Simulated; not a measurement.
# Timings for Li3H2: PBE, CCSD(T) and more

Li3H2 has 5 atoms, and is taken here with a charge of +1 and with spin multiplicity 1. A run at the CCSD(T)/def2-TZVPP level (85 basis functions) took 0.60 s, on 4 threads of an Arm Neoverse V1, building on an earlier run.

Neighbour distances: Li–Li 2.82 to 3.03 Å, Li–H 1.70 to 1.71 Å. Single points, run with an electronic-structure code. Each run used 4 threads of an Arm Neoverse V1.
- PBE-D4 (def2-TZVP, 54 functions; no search from other starts; started from an earlier run): 0.25 s; energy −23.46736 hartree, HOMO–LUMO gap 2.96 eV
- r²SCAN-D4 (def2-TZVP, 54 functions; no search from other starts; started from an earlier run): 0.65 s; energy −23.52834 hartree, HOMO–LUMO gap 3.85 eV
- PBE0-D4 (def2-TZVP, 54 functions): 0.30 s; energy −23.48325 hartree, HOMO–LUMO gap 4.71 eV
- CCSD(T) (def2-TZVPP, 85 functions; no frozen orbitals; no search from other starts; started from an earlier run): 0.60 s; energy −23.50120 hartree, correlation energy −0.17816 hartree

No ratio to PBE-D4/def2-TZVP is drawn for r²SCAN-D4/def2-TZVP, PBE0-D4/def2-TZVP or CCSD(T)/def2-TZVPP, because of different settings or a start from an earlier run.

The CCSD(T)/def2-TZVPP run was launched with `dft run in.yaml --threads 4 --pin off --events-out ev --progress --plain --max-ram 3916MiB`.

Times are wall-clock times, each measured once on a shared host, where other jobs can slow it. The program was a development build of December 2026, and later builds may differ in speed. Unless noted, its times include a search for a lower state from other starts. Results belong to these settings; their convergence is not shown here.
